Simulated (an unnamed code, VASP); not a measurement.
The cost of calculations on NaPtN

The system is a crystal of composition NaPtN. A relaxation of cell and atoms at the r²SCAN+rVV10 level (6 atoms, 8×8×2 k mesh) finished in 69 min in VASP, with 1 MPI rank on an AMD EPYC (Zen 5).

Starting cell: 6 atoms, space group Pmmn, edges of 2.682, 2.677 and 11.145 Å, angles of 90°, 13.34 Å³ per atom. Relaxation of cell and atoms, run with VASP 6.6.1. Settings: plane waves to 660 eV with PAW (N, Na_pv, Pt); an 8×8×2 k mesh; no spin polarisation. r²SCAN+rVV10 took 69 min with 1 MPI rank on an AMD EPYC (Zen 5). Result: relaxed volume 13.33 Å³/atom, no gap.

The time of r²SCAN+rVV10 includes a first relaxation with PBE, which took 9.9 min.

Starting cell: 6 atoms, space group Pmmn, edges of 2.964, 3.415 and 7.479 Å, angles of 90°, 12.62 Å³ per atom. Relaxation of cell and atoms, run with the unnamed code. Further output: fields on a grid. Settings: plane waves to 420 eV with PAW; an 8×6×4 k mesh; no spin polarisation; PBEsol. Result: relaxed volume 13.34 Å³/atom, no gap.

Each step of the r²SCAN+rVV10 run was launched with:
    mpirun -np 1 vasp_std > vasp.out

Times are wall-clock times, each measured once on a host shared with other jobs, which makes it rough. The results hold for the settings shown, and need not be converged.
